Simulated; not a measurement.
What PBE and CCSD(T) cost for CdCl3

CdCl3 has 4 atoms, and is taken here with a charge of −1 and with spin multiplicity 1. A run at the CCSD(T)/def2-TZVPD level (178 basis functions) finished in 78 s, on 4 threads of an Arm Neoverse V1, building on an earlier run.

Neighbour distances: Cd–Cl 2.42 Å. Single points, computed with an electronic-structure code. Settings: no search from other starts. Each one ran with 4 threads of an Arm Neoverse V1.

Method     Basis                       Energy (hartree)  Correlation energy (hartree)  HOMO–LUMO gap (eV)  Wall time  Notes
PBE-D4     def2-TZVPD (178 functions)  −1548.10035       –                             4.39                1.6 s      core potential; started from an earlier run
revPBE-D4  def2-TZVPD (178 functions)  −1548.46061       –                             4.44                1.7 s      core potential; started from an earlier run
B97M-V     def2-TZVPD (178 functions)  −1548.29930       –                             4.92                6.0 s      core potential; started from an earlier run
r²SCAN-D4  def2-TZVPD (178 functions)  −1548.62991       –                             4.99                4.1 s      core potential; started from an earlier run
HF         STO-3G (54 functions)       −6775.58684       –                             15.61               0.30 s
BHLYP-D4   def2-TZVPD (178 functions)  −1548.58119       –                             8.47                2.9 s      core potential; started from an earlier run
HSE06-D4   def2-TZVPD (178 functions)  −1548.17898       –                             5.79                2.7 s      core potential; started from an earlier run
PBE0-D4    def2-TZVPD (178 functions)  −1548.20336       –                             6.55                2.8 s      core potential; started from an earlier run
RPA@PBE    def2-TZVPD (178 functions)  −1547.17971       −1.58854                      –                   4.0 s      15 frozen orbitals; core potential; started from an earlier run
CCSD(T)    def2-TZVPD (178 functions)  −1546.78231       −1.12966                      –                   78 s       15 frozen orbitals; core potential; started from an earlier run

No ratio to PBE-D4/def2-TZVPD is drawn for the higher levels, because of a start from an earlier run.

The CCSD(T)/def2-TZVPD run was launched with:
    dft run in.yaml --threads 4 --pin off --events-out ev --progress --plain --max-ram 3916MiB

Times are wall-clock times, each measured once on a shared host, where other jobs can slow it. The program was a development build of December 2026, and later builds may differ in speed. The results hold for the settings shown, and need not be converged.
